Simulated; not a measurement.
Ag15CuI16 at 2 levels of theory: results, times and hardware

The system is a periodic cell of composition Ag15CuI16. A run at the HSE06 level (64 atoms, 1×1×1 k mesh) finished in 87 s, on one NVIDIA GB300 GPU and 8 threads of an Arm Neoverse V2. Every run below took under five minutes.

Cell: 64 atoms, edges of 12.833 Å, angles of 90°, 33.02 Å³ per atom. Single point with forces, populations and analysis of states, run with an electronic-structure code. Settings: plane waves to 420 eV with PAW; a 1×1×1 k mesh; no spin polarisation. HSE06 took 87 s on one NVIDIA GB300 GPU and 8 threads of an Arm Neoverse V2. Result: gap 2.47 eV, largest force 0.065 eV/Å.

Starting cell: 64 atoms, edges of 12.840 Å, angles of 90°, 33.08 Å³ per atom. Relaxation of the atoms and part of the cell, run with an electronic-structure code. Further output: populations. Settings: plane waves to 420 eV with PAW; a 1×1×1 shifted k mesh; no spin polarisation; symmetry off. PBEsol took 16 s on one NVIDIA GB300 GPU and 8 threads of an Arm Neoverse V2. Result: relaxed volume 33.02 Å³/atom, gap 1.89 eV.

The HSE06 run was launched with:
    dft run in.yaml --threads 8 --pin off --max-ram 118750MiB --runs-dir r --events-out ev --progress --plain --backend cuda --devices 0,

Times are wall-clock times, each measured once on a host shared with other jobs, which makes it rough. Other jobs may have used the GPU too. The program was a development build of December 2026, and later builds may differ in speed. Gaps are read on the k mesh, which can miss the band edges. The results hold for the settings shown, and need not be converged.
